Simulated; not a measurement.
PdGeS3 at 2 levels of theory: results, times and hardware

The system is a crystal of composition PdGeS3. A relaxation of cell and atoms at the r²SCAN+rVV10 level (10 atoms, 6×6×4 k mesh) needed 89 s, on 4 threads of an Arm Neoverse V1. Every run below took under five minutes.

Starting cell: 10 atoms, space group P6_3/mmc, edges of 5.934, 5.934 and 6.324 Å, angles of 90°, 90° and 120°, 19.29 Å³ per atom. Relaxation of cell and atoms, run with an electronic-structure code. Settings: plane waves to 500 eV with PAW; a 6×6×4 k mesh; no spin polarisation. r²SCAN+rVV10 took 89 s on 4 threads of an Arm Neoverse V1. Result: relaxed volume 19.94 Å³/atom, no gap.

Starting cell: 10 atoms, space group P6_3/mmc, edges of 6.662, 6.662 and 5.935 Å, angles of 90°, 90° and 120°, 22.81 Å³ per atom. Relaxation of cell and atoms, run with an electronic-structure code. Settings: plane waves to 420 eV with PAW; a 6×6×6 k mesh; no spin polarisation. PBEsol took 81 s on 4 threads of an Arm Neoverse V1. Result: relaxed volume 19.29 Å³/atom, no gap.

The r²SCAN+rVV10 run was launched with:
    dft run input.yaml --threads 4 --pin off --max-ram 4608MiB --backend cpu --events-out ev --progress --plain --runs-dir out

Each time is the wall time of a single run on a host shared with other jobs, which makes it rough. The times of the program are those of a development build of December 2026. Results belong to these settings; their convergence is not shown here.
